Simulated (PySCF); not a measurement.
# Timings for C7H11B: BHandHLYP and PBE0

C7H11B (SMILES CB(C)C1C=CC=C1) has 19 atoms, and is taken here as neutral and with spin multiplicity 1. An NMR calculation at the PBE0/pcSseg-1 level (191 basis functions) needed 24 s in PySCF, on 1 thread of an Arm Neoverse V2.

Neighbour distances: C–C 1.36 to 1.50 Å, B–C 1.57 to 1.61 Å, C–H 1.09 to 1.11 Å. NMR calculation, computed with PySCF 2.14.0 (with in-house routines). Settings: pcSseg-1 (191 functions); density fitting. BHandHLYP took 28 s on 1 thread of an Intel Xeon Platinum 8375C (Ice Lake). Result: mean C shielding 88.6 ppm, mean H shielding 28.36 ppm, HOMO–LUMO gap 7.38 eV.

Neighbour distances: C–C 1.36 to 1.50 Å, B–C 1.57 to 1.61 Å, C–H 1.09 to 1.11 Å. NMR calculation, computed with PySCF 2.14.0 (with in-house routines). Settings: pcSseg-1 (191 functions); density fitting. PBE0 took 24 s on 1 thread of an Arm Neoverse V2. Result: mean C shielding 89.6 ppm, mean H shielding 28.10 ppm, HOMO–LUMO gap 5.51 eV.

Each time is the wall time of a single run on a host shared with other jobs, which makes it rough. Results belong to these settings; their convergence is not shown here.
